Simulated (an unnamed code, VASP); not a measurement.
# Si6F2: results and run times by method

The system is a slab of composition Si6F2. A run at the HSE06 level (8 atoms, 4×4×1 k mesh) took 69 min in VASP, with 1 MPI rank on an AMD EPYC (Zen 5).

Cell: 8 atoms, edges of 3.842, 3.842 and 22.557 Å, angles of 90°, 90° and 120°. Single points with forces and stress, computed with VASP 6.6.1. Settings: plane waves to 520 eV with PAW (F, Si); no spin polarisation. Hardware for each run: 1 MPI rank on an AMD EPYC (Zen 5).
- PBEsol (6×6×1 mesh): 3.0 min; gap 0.75 eV, largest force 0.273 eV/Å
- HSE06 (4×4×1 mesh): 69 min; gap 1.55 eV, largest force 0.132 eV/Å

No cost ratio is given, since the runs differ in settings. The time of HSE06 includes a first step with PBE, which took 90 s.

The cell is the same as above. Single point with forces, populations and analysis of states, run with the unnamed code. Settings: plane waves to 420 eV with PAW; a 4×4×1 k mesh; no spin polarisation. HSE06 result: gap 1.53 eV, largest force 0.361 eV/Å.

Each step of the HSE06 (VASP) run was launched with `mpirun -np 1 vasp_std > vasp.out`.

Each time is the wall time of a single run on a host shared with other jobs, which makes it rough. The unnamed code was a development build of December 2026. Gaps lie between the cell's highest filled and lowest empty level on the k mesh. The results hold for the settings shown, and need not be converged.
